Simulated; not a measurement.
# LaRuSi at 4 levels of theory: results, times and hardware

The system is a crystal of composition LaRuSi. A relaxation at fixed volume at the HSE06 level (6 atoms, 6×6×4 k mesh) needed 7.0 min, on 4 threads of an Intel Xeon Platinum 8223CL (Skylake/Cascade Lake).

Starting cell: 6 atoms, space group P4/nmm, edges of 4.211, 4.211 and 7.078 Å, angles of 90°, 20.92 Å³ per atom. Relaxations of cell and atoms, computed with an electronic-structure code. Settings: an 8×8×5 k mesh; no spin polarisation. Each one ran with 2 threads of an Intel Xeon Platinum 8488C (Sapphire Rapids).
- LDA (plane waves to 420 eV with PAW (an earlier set)): 55 s; relaxed volume 20.28 Å³/atom, no gap
- PBE (plane waves to 420 eV with PAW (an earlier set)): 52 s; relaxed volume 21.63 Å³/atom, no gap
- r²SCAN (plane waves to 500 eV with PAW (an earlier set)): 2.2 min; relaxed volume 21.62 Å³/atom, no gap

No ratio to PBE is drawn for r²SCAN, since the runs differ in settings.

Starting cell: 6 atoms, space group P4/nmm, edges of 4.221, 4.221 and 7.188 Å, angles of 90°, 21.34 Å³ per atom. Relaxation at fixed volume, run with an electronic-structure code. Settings: plane waves to 420 eV with PAW; a 6×6×4 k mesh; no spin polarisation. HSE06 took 7.0 min on 4 threads of an Intel Xeon Platinum 8223CL (Skylake/Cascade Lake). Result: no gap.

The HSE06 run was launched with `dft run input.yaml --threads 4 --pin off --max-ram 8192MiB --backend cpu --events-out ev --progress --plain --runs-dir out`.

Each time is the wall time of a single run on a host shared with other jobs, which makes it rough. The times of the program are those of a development build of December 2026. The results hold for the settings shown, and need not be converged.
